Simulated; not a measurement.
# What r²SCAN and RPA@r²SCAN cost for CH6FSi2

CH6FSi2 has 10 atoms, and is taken here with a charge of +1 and with spin multiplicity 1. A run at the RPA@r²SCAN/6-31G* level (76 basis functions) took 7.0 s, on 4 threads of an Arm Neoverse V2. Every run below took under ten seconds.

Neighbour distances: Si–F 1.60 Å, Si–C 1.85 to 1.88 Å, Si–H 1.48 to 1.49 Å, C–H 1.09 to 1.10 Å. Single points, computed with an electronic-structure code. Each one ran with 4 threads of an Arm Neoverse V2.

| Method | Basis | Energy (hartree) | Correlation energy (hartree) | Wall time | Notes |
| --- | --- | --- | --- | --- | --- |
| ωB97X-V | def2-mTZVP (100 functions) | −720.16646 | – | 3.0 s |  |
| RPA@r²SCAN | 6-31G* (76 functions) | −719.06383 | −0.72545 | 7.0 s | 12 frozen orbitals |

No cost ratio is given, since the runs differ in settings.

Another geometry was used too. Neighbour distances: Si–F 1.61 Å, Si–C 1.85 to 1.98 Å, Si–H 1.45 to 1.46 Å, C–H 1.09 Å. Single point, computed with an electronic-structure code. Settings: def2-SVP (94 functions); no search from other starts. r²SCAN-D4 took 1.7 s on 2 threads of an Arm Neoverse V2. Result: energy −719.87086 hartree.

The RPA@r²SCAN/6-31G* run was launched with `dft run in.yaml --threads 4 --pin off --events-out ev --progress --plain --max-ram 10444MiB`.

Each time is the wall time of a single run on a shared host, where other jobs can slow it. The program was a development build of December 2026, and later builds may differ in speed. Unless noted, its times include a search for a lower state from other starts. Results belong to these settings; their convergence is not shown here.
